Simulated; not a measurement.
# What HF and r²SCAN cost for CH6FInOSi

CH6FInOSi (SMILES [CH3][In]([F])[O][SiH3]) has 11 atoms, and is taken here as neutral and with spin multiplicity 1. A run at the r²SCAN-D4/def2-SVP level (116 basis functions) needed 1.1 s, on 2 threads of an Intel Xeon 6975P-C (Granite Rapids). Every run below took under ten seconds.

Neighbour distances include: In–F 1.97 Å, In–O 1.97 Å, In–C 2.22 Å, Si–O 1.61 Å. Single points, run with an electronic-structure code. Each one ran with 2 threads of an Intel Xeon 6975P-C (Granite Rapids).

| Method | Basis | Energy (hartree) | HOMO–LUMO gap (eV) | Wall time | Notes |
| --- | --- | --- | --- | --- | --- |
| r²SCAN-D4 | def2-SVP (116 functions) | −696.14814 | 4.82 | 1.1 s | no search from other starts; core potential |
| HF | STO-3G (57 functions) | −6181.30133 | – | 0.38 s |  |

No ratio is drawn from the two times, since the runs differ in settings.

The r²SCAN-D4/def2-SVP run was launched with `dft run input.yaml --threads 2 --pin off --max-ram 4350MiB --events-out events.jsonl --progress --plain --runs-dir runs`.

Each time is the wall time of a single run on a host shared with other jobs, which makes it rough. The program was a development build of December 2026, and later builds may differ in speed. Unless noted, its times include a search for a lower state from other starts. The results hold for the settings shown, and need not be converged.
